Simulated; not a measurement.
Timings for Si2HO: r²SCAN, PBE0 and more

Si2HO (SMILES [O][SiH]=[Si]) has 4 atoms, and is taken here as neutral and with spin multiplicity 2. A geometry optimisation at the PBE0/def2-TZVP level (111 basis functions) finished in 98 s, on 1 thread of an AMD EPYC 7R43 (Zen 3). Every run below took under five minutes.

Neighbour distances: Si–Si 2.25 Å, Si–O 1.52 Å, Si–H 1.48 Å. Single points, computed with an electronic-structure code. Settings: unrestricted. Each one ran with 1 thread of an Intel Xeon Platinum 8259CL (Cascade Lake).

Method     Basis                    Energy (hartree)  Wall time  Notes
r²SCAN-D4  def2-SVP (55 functions)  −654.37671        3.9 s      no search from other starts
HF         STO-3G (24 functions)    −645.47774        2.1 s

No cost ratio is given, since the runs differ in settings. ⟨S²⟩ of the unrestricted determinant reaches 1.26, against 0.75 for a pure spin state.

Neighbour distances at the start: Si–Si 2.25 Å, Si–O 1.52 Å, Si–H 1.48 Å. Geometry optimisation, run with an electronic-structure code. Settings: def2-TZVP (111 functions); unrestricted. PBE0 took 98 s on 1 thread of an AMD EPYC 7R43 (Zen 3). Result: energy −654.48145 hartree, dipole 0.66 D.

The PBE0/def2-TZVP run was launched with:
    dft run in.yaml --threads 1 --pin off --events-out ev --progress --plain --max-ram 2176MiB

Times are wall-clock times, each measured once on a shared host, where other jobs can slow it. The program was a development build of December 2026, and later builds may differ in speed. Unless noted, its times include a search for a lower state from other starts. The results hold for the settings shown, and need not be converged.
